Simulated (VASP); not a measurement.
Ta18N17: results and run times by method

The system is a supercell of composition Ta18N17. A run at the r²SCAN level (35 atoms, 2×2×3 k mesh) needed 55 min in VASP, with 1 MPI rank on an AMD EPYC (Zen 5).

Cell: 35 atoms, edges of 8.969, 8.969 and 5.792 Å, angles of 90°, 90° and 120°, 11.53 Å³ per atom. Single points with forces and stress, run with VASP 6.6.1. Settings: a 2×2×3 k mesh; no spin polarisation.

Method  Basis                   Gap (eV)  Pressure (GPa)  Largest force (eV/Å)  Wall time  Hardware                                         Notes
LDA     PAW (N, Ta_pv), 520 eV  none      −6.4            0.092                 18 min     1 MPI rank, AMD EPYC (Zen 5)                     also fields on a grid
PBEsol  PAW (N, Ta_pv), 520 eV  none      −1.1            0.043                 15 min     1 MPI rank, Intel Xeon 6975P-C (Granite Rapids)
r²SCAN  PAW (N, Ta_pv), 580 eV  none      3.9             0.168                 55 min     1 MPI rank, AMD EPYC (Zen 5)

No ratio to LDA is drawn for r²SCAN, since the runs differ in settings. The time of r²SCAN includes a first step with PBE, which took 18 min.

Each step of the r²SCAN run was launched with:
    mpirun -np 1 vasp_std > vasp.out

Times are wall-clock times, each measured once on a shared host, where other jobs can slow it. The results hold for the settings shown, and need not be converged.
